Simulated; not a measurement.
# The cost of calculations on C4H6F8O3Ru

C4H6F8O3Ru has 22 atoms, and is taken here as neutral and with spin multiplicity 1. A run at the r²SCAN-D4/def2-SVP level (271 basis functions) took 2.1 s, on 8 threads of an Intel Xeon 6975P-C (Granite Rapids). Every run below took under ten seconds.

Neighbour distances include: Ru–F 2.21 to 2.33 Å, Ru–O 2.22 to 2.43 Å, Ru–C 1.98 to 2.67 Å, C–F 1.33 to 1.42 Å. No bond of normal length joins C4H4F8O2Ru and H2O, which come within 1.67 Å. Single points, run with an electronic-structure code. Hardware for each run: 8 threads of an Intel Xeon 6975P-C (Granite Rapids).

| Method | Basis | Energy (hartree) | HOMO–LUMO gap (eV) | Wall time | Notes |
| --- | --- | --- | --- | --- | --- |
| r²SCAN-D4 | def2-SVP (271 functions) | −1273.84169 | 1.12 | 2.1 s | no search from other starts; core potential |
| HF | STO-3G (108 functions) | −5556.46410 | – | 6.0 s |  |

No ratio is drawn from the two times, since the runs differ in settings.

The r²SCAN-D4/def2-SVP run was launched with `dft run input.yaml --threads 8 --pin off --max-ram 13920MiB --events-out events.jsonl --progress --plain --runs-dir runs`.

Each time is the wall time of a single run on a shared host, where other jobs can slow it. The program was a development build of December 2026, and later builds may differ in speed. Unless noted, its times include a search for a lower state from other starts. Results belong to these settings; their convergence is not shown here.
